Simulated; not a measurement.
Al7P8H22: results and run times by method

Al7P8H22 has 37 atoms, and is taken here as neutral and with spin multiplicity 2. A run at the PBE0-D4/def2-TZVP level (687 basis functions) finished in 18 s, on one NVIDIA H100 GPU and 2 threads of an AMD EPYC 7R13 (Zen 3). Every run below took under a minute.

Neighbour distances: Al–P 2.37 to 2.45 Å, P–H 1.43 to 1.44 Å, Al–H 1.59 to 1.62 Å. Single points, run with an electronic-structure code. Settings: def2-TZVP (687 functions); unrestricted; no search from other starts; density fitting. Each one ran with one NVIDIA H100 GPU and 2 threads of an AMD EPYC 7R13 (Zen 3).

Method   Energy (hartree)  Wall time  Notes
PBE-D4   −4439.28850       9.5 s      started from an earlier run
LC-ωPBE  −4440.05773       17 s       started from an earlier run
PBE0-D4  −4439.70879       18 s

No ratio to PBE-D4 is drawn for LC-ωPBE or PBE0-D4, because of different settings or a start from an earlier run.

The PBE0-D4 run was launched with:
    dft run in.yaml --threads 2 --pin off --events-out ev --progress --plain --max-ram 22528MiB --backend cuda --devices 0, --max-vram 18GiB

Times are wall-clock times, each measured once on a shared host, where other jobs can slow it. Other jobs may have used the GPU too. The times of the program are those of a development build of December 2026. The results hold for the settings shown, and need not be converged.
